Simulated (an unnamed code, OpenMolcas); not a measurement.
# How long does CCSD(T) take for C2H4FGa?

C2H4FGa (SMILES C=[CH][GaH][F]) has 8 atoms, and is taken here as neutral and with spin multiplicity 3, which need not be its ground state. A run at the CCSD(T)/cc-pVDZ level (89 basis functions) needed 2.6 min in the unnamed code, on 1 thread of an Arm Neoverse V1.

Neighbour distances include: Ga–F 1.76 Å, Ga–C 1.94 Å, C–C 1.33 Å, Ga–H 1.56 Å. Single points, run with the unnamed code. Settings: cc-pVDZ (89 functions); unrestricted. Each run used 1 thread of an Arm Neoverse V1.

| Method | Energy (hartree) | Correlation energy (hartree) | Wall time | Notes |
| --- | --- | --- | --- | --- |
| BLYP | −2103.15328 | – | 43 s |  |
| SVWN5 | −2098.72907 | – | 19 s |  |
| r²SCAN | −2103.04814 | – | 47 s |  |
| HF | −2100.62203 | – | 13 s |  |
| B3LYP | −2103.19345 | – | 25 s |  |
| HSE06 | −2102.69005 | – | 25 s |  |
| PBE0 | −2102.69941 | – | 23 s |  |
| B2PLYP | −2102.56711 | – | 34 s | 12 frozen orbitals |
| MP2 | −2101.11494 | −0.49291 | 14 s | 12 frozen orbitals |
| RPA@PBE | −2101.40503 | −0.84041 | 57 s | 12 frozen orbitals |
| CCSD(T) | −2101.16984 | −0.54781 | 2.6 min | 12 frozen orbitals |

No ratio to BLYP is drawn for the higher levels, because of different settings or searches for a lower state. MP2 gives 90 % of the correlation energy of CCSD(T).

The geometry is the same as above. Single points, run with OpenMolcas 26.06. Settings: cc-pVDZ (89 functions); unrestricted. Each run used 1 thread of an Intel Xeon Platinum 8259CL (Cascade Lake).

| Method | Energy (hartree) | Dipole (D) |
| --- | --- | --- |
| PBE | −2144.47482 | 65.24 |
| r²SCAN | −2103.04807 | 3.61 |
| HF | −2100.62203 | 3.35 |
| PBE0 | −2102.69940 | 3.58 |

⟨S²⟩ of the unrestricted determinant reaches 20.44, against 2.00 for a pure spin state.

The CCSD(T) run was launched with `dft run job.yaml --threads 1 --pin off --max-ram 3480MiB --events-out events.jsonl --progress --plain --runs-dir runs`.

Each time is the wall time of a single run on a host shared with other jobs, which makes it rough. The times of the unnamed code are those of a development build of December 2026. Unless noted, its times include a search for a lower state from other starts. The results hold for the settings shown, and need not be converged.
